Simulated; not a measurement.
# SiNH4O at 2 levels of theory: results, times and hardware

SiNH4O has 7 atoms, and is taken here as neutral and with spin multiplicity 2. A run at the r²SCAN-D4/def2-SVP level (66 basis functions) needed 2.1 s, on 1 thread of an Arm Neoverse V2. Every run below took under ten seconds.

Neighbour distances: Si–O 1.52 Å, Si–N 2.23 Å, Si–H 1.46 Å, N–H 1.01 Å. Single points, computed with an electronic-structure code. Settings: unrestricted. Each one ran with 1 thread of an Arm Neoverse V2.

| Method | Basis | Energy (hartree) | Wall time | Notes |
| --- | --- | --- | --- | --- |
| r²SCAN-D4 | def2-SVP (66 functions) | −421.55532 | 2.1 s | no search from other starts |
| HF | STO-3G (23 functions) | −415.39032 | 0.18 s |  |

No cost ratio is given, since the runs differ in settings.

The r²SCAN-D4/def2-SVP run was launched with `dft run input.yaml --threads 1 --pin off --max-ram 2610MiB --events-out events.jsonl --progress --plain --runs-dir runs`.

Times are wall-clock times, each measured once on a shared host, where other jobs can slow it. The times of the program are those of a development build of December 2026. Unless noted, its times include a search for a lower state from other starts. The results hold for the settings shown, and need not be converged.
